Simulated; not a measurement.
# Timings for NaSiH2F: r²SCAN and PBE0

NaSiH2F (SMILES F[SiH2][Na]) has 5 atoms, and is taken here as neutral and with spin multiplicity 3, which need not be its ground state. A run at the PBE0/def2-TZVPD level (136 basis functions) needed 7.5 s, on 2 threads of an Arm Neoverse V2. Every run below took under ten seconds.

Neighbour distances: Na–Si 2.78 Å, Si–F 1.65 Å, Si–H 1.50 Å. Single point, computed with an electronic-structure code. Settings: def2-TZVPD (136 functions); unrestricted. PBE0 took 7.5 s on 2 threads of an Arm Neoverse V2. Result: energy −552.51441 hartree.

Another geometry was used too. Neighbour distances: Na–Si 2.73 Å, Si–F 1.66 Å, Si–H 1.48 Å. Single point, computed with an electronic-structure code. Settings: def2-SVP (57 functions); unrestricted; no search from other starts. r²SCAN-D4 took 1.3 s on 2 threads of an Arm Neoverse V2. Result: energy −552.43697 hartree.

The PBE0/def2-TZVPD run was launched with `dft run input.yaml --threads 2 --pin off --max-ram 4350MiB --events-out events.jsonl --progress --plain --runs-dir runs`.

Each time is the wall time of a single run on a host shared with other jobs, which makes it rough. The times of the program are those of a development build of December 2026. Unless noted, its times include a search for a lower state from other starts. The results hold for the settings shown, and need not be converged.
